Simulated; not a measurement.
# Timings for LaBr3: PBE, PBE0 and more

LaBr3 has 4 atoms, and is taken here as neutral and with spin multiplicity 3, which need not be its ground state. A run at the PBE0-D4/def2-TZVP level (184 basis functions) took 26 s, on 4 threads of an Arm Neoverse V1.

Neighbour distances: La–Br 2.75 Å. Single points, computed with an electronic-structure code. Settings: def2-TZVP (184 functions); unrestricted; no search from other starts; core potential. Each one ran with 4 threads of an Arm Neoverse V1.
- PBE-D4 (started from an earlier run): 17 s; energy −7753.03532 hartree
- r²SCAN-D4 (started from an earlier run): 50 s; energy −7754.14458 hartree
- PBE0-D4: 26 s; energy −7753.26837 hartree

No ratio to PBE-D4 is drawn for r²SCAN-D4 or PBE0-D4, because of different settings or a start from an earlier run.

The PBE0-D4 run was launched with `dft run in.yaml --threads 4 --pin off --events-out ev --progress --plain --max-ram 3916MiB`.

Times are wall-clock times, each measured once on a host shared with other jobs, which makes it rough. The program was a development build of December 2026, and later builds may differ in speed. The results hold for the settings shown, and need not be converged.
